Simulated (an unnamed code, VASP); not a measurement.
Cs3YBr6 at 2 levels of theory: results, times and hardware

The system is a crystal of composition Cs3YBr6. A relaxation of cell and atoms at the r²SCAN+rVV10 level (10 atoms, 4×4×4 k mesh) needed 5.1 min in the unnamed code, on 4 threads of an Intel Xeon at 2.5 GHz (Skylake/Cascade Lake).

Starting cell: 10 atoms, space group R-3, edges of 8.282 Å, angles of 63.8°, 43.55 Å³ per atom. Relaxation of cell and atoms, computed with the unnamed code. Settings: plane waves to 500 eV with PAW; a 4×4×4 k mesh; no spin polarisation. r²SCAN+rVV10 took 5.1 min on 4 threads of an Intel Xeon at 2.5 GHz (Skylake/Cascade Lake). Result: relaxed volume 42.87 Å³/atom, gap 4.85 eV.

The cell is the same as at the start above. Single point with forces and stress, computed with VASP 6.6.1. Settings: plane waves to 500 eV with PAW (Br, Cs_sv, Y_sv); a 4×4×4 k mesh; no spin polarisation; PBEsol. Result: gap 4.38 eV, pressure 0.0 GPa, largest force 0.008 eV/Å.

The r²SCAN+rVV10 run was launched with:
    dft run input.yaml --threads 4 --pin off --max-ram 4608MiB --backend cpu --events-out ev --progress --plain --runs-dir out

Times are wall-clock times, each measured once on a shared host, where other jobs can slow it. The times of the unnamed code are those of a development build of December 2026. Gaps are read on the k mesh, which can miss the band edges. The results hold for the settings shown, and need not be converged.
